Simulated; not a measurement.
# How long does PBE0 take for SiPHO2?

SiPHO2 (SMILES O1[Si]2=[PH]1O2) has 5 atoms, and is taken here as neutral and with spin multiplicity 3, which need not be its ground state. A run at the PBE0/def2-TZVPD level (175 basis functions) took 29 s, on 1 thread of an Arm Neoverse V2. Every run below took under a minute.

Neighbour distances: Si–P 2.49 Å, P–O 1.69 Å, Si–O 1.72 Å, P–H 1.44 Å. Single point, run with an electronic-structure code. Settings: def2-TZVPD (175 functions); unrestricted. PBE0 took 29 s on 1 thread of an Arm Neoverse V2. Result: energy −781.52674 hartree.

Another geometry was used too. Neighbour distances: Si–P 2.48 Å, P–O 1.67 Å, Si–O 1.70 Å, P–H 1.43 Å. Single point, computed with an electronic-structure code. Settings: def2-SVP (69 functions); unrestricted; no search from other starts. r²SCAN-D4 took 3.3 s on 1 thread of an Arm Neoverse V2. Result: energy −781.38369 hartree.

The PBE0/def2-TZVPD run was launched with `dft run input.yaml --threads 1 --pin off --max-ram 2610MiB --events-out events.jsonl --progress --plain --runs-dir runs`.

Each time is the wall time of a single run on a shared host, where other jobs can slow it. The program was a development build of December 2026, and later builds may differ in speed. Unless noted, its times include a search for a lower state from other starts. The results hold for the settings shown, and need not be converged.
